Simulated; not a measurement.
# The cost of calculations on GaSnH5O2

GaSnH5O2 has 9 atoms, and is taken here as neutral and with spin multiplicity 1. A run at the r²SCAN-D4/def2-SVP level (111 basis functions) needed 2.5 s, on 2 threads of an Arm Neoverse V1. Every run below took under ten seconds.

Neighbour distances include: Ga–Sn 3.15 Å, Sn–O 2.30 Å, Ga–O 1.71 to 1.91 Å, Sn–H 1.82 Å. Single points, computed with an electronic-structure code. Each run used 2 threads of an Arm Neoverse V1.
- r²SCAN-D4 (def2-SVP, 111 functions; no search from other starts; core potential): 2.5 s; energy −2292.28004 hartree
- HF (STO-3G, 60 functions): 0.72 s; energy −8014.75316 hartree

No cost ratio is given, since the runs differ in settings.

The r²SCAN-D4/def2-SVP run was launched with `dft run input.yaml --threads 2 --pin off --max-ram 4350MiB --events-out events.jsonl --progress --plain --runs-dir runs`.

Times are wall-clock times, each measured once on a host shared with other jobs, which makes it rough. The program was a development build of December 2026, and later builds may differ in speed. Unless noted, its times include a search for a lower state from other starts. Results belong to these settings; their convergence is not shown here.
